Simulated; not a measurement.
# What PBE and CCSD(T) cost for CHFSiTe

CHFSiTe has 5 atoms, and is taken here as neutral and with spin multiplicity 1. A run at the CCSD(T)/def2-TZVPP level (168 basis functions) finished in 72 s, on 2 threads of an Arm Neoverse V1.

Neighbour distances include: Si–Te 2.47 Å, C–Te 2.40 Å, Si–F 1.59 Å, Si–C 1.74 Å. Single points, run with an electronic-structure code. Settings: def2-TZVPP (168 functions); core potential. Each run used 2 threads of an Arm Neoverse V1.
- PBE-D4: 1.9 s; energy −695.74013 hartree
- r²SCAN-D4: 4.5 s; energy −696.03962 hartree
- B3LYP-D4: 3.0 s; energy −696.13334 hartree
- PBE0-D4: 2.8 s; energy −695.76764 hartree, HOMO–LUMO gap 3.74 eV
- ωB97M-V: 11 s; energy −695.92863 hartree
- CCSD(T) (11 frozen orbitals): 72 s; energy −694.76200 hartree, correlation energy −1.01881 hartree

At the same numerical settings on the same kind of machine, r²SCAN-D4 took about 2.3 times as long as PBE-D4, ωB97M-V about 5.8 times and CCSD(T) about 37 times.

The CCSD(T) run was launched with `dft run in.yaml --threads 2 --pin off --events-out ev --progress --plain --max-ram 4352MiB`.

Times are wall-clock times, each measured once on a host shared with other jobs, which makes it rough. The times of the program are those of a development build of December 2026. Unless noted, its times include a search for a lower state from other starts. Results belong to these settings; their convergence is not shown here.
